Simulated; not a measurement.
What PBEsol and HSE06 cost for LiTa8O20

The system is a supercell of composition LiTa8O20. A run at the HSE06 level (29 atoms, 1×1×1 shifted k mesh) needed 85 s, on 8 threads of an Intel Xeon Platinum 8375C (Ice Lake), building on an earlier run. Every run below took under five minutes.

Cell: 29 atoms, edges of 12.505, 6.727 and 13.272 Å, angles of 68.6°, 30.1° and 81.3°, 16.82 Å³ per atom. Single points with forces, computed with an electronic-structure code. Settings: a 1×1×1 shifted k mesh; spin-polarised; total moment held. Each run used 8 threads of an Intel Xeon Platinum 8375C (Ice Lake).

Method  Basis                         Gap (eV)  Largest force (eV/Å)  Net moment (μB)  Wall time  Notes
PBEsol  PAW (an earlier set), 550 eV  0.18      0.011                 1.00             10 s
r²SCAN  PAW (an earlier set), 500 eV  0.31      0.099                 1.00             20 s
HSE06   PAW (an earlier set), 420 eV  0.69      0.255                 1.00             85 s       started from an earlier run; also populations, field gradients and analysis of states

No ratio to PBEsol is drawn for r²SCAN or HSE06, since the runs differ in settings. At one k point in this cell, the results of HSE06 may be off.

The HSE06 run was launched with:
    dft run input.yaml --threads 8 --pin off --max-ram 19783MiB --backend cpu --events-out ev --progress --plain --runs-dir out

Each time is the wall time of a single run on a shared host, where other jobs can slow it. The times of the program are those of a development build of December 2026. With spin, its times can include a search for a lower state. Gaps lie between the cell's highest filled and lowest empty level on the k mesh. The 1×1×1 mesh is coarse, and a denser one would cost more. Results belong to these settings; their convergence is not shown here.
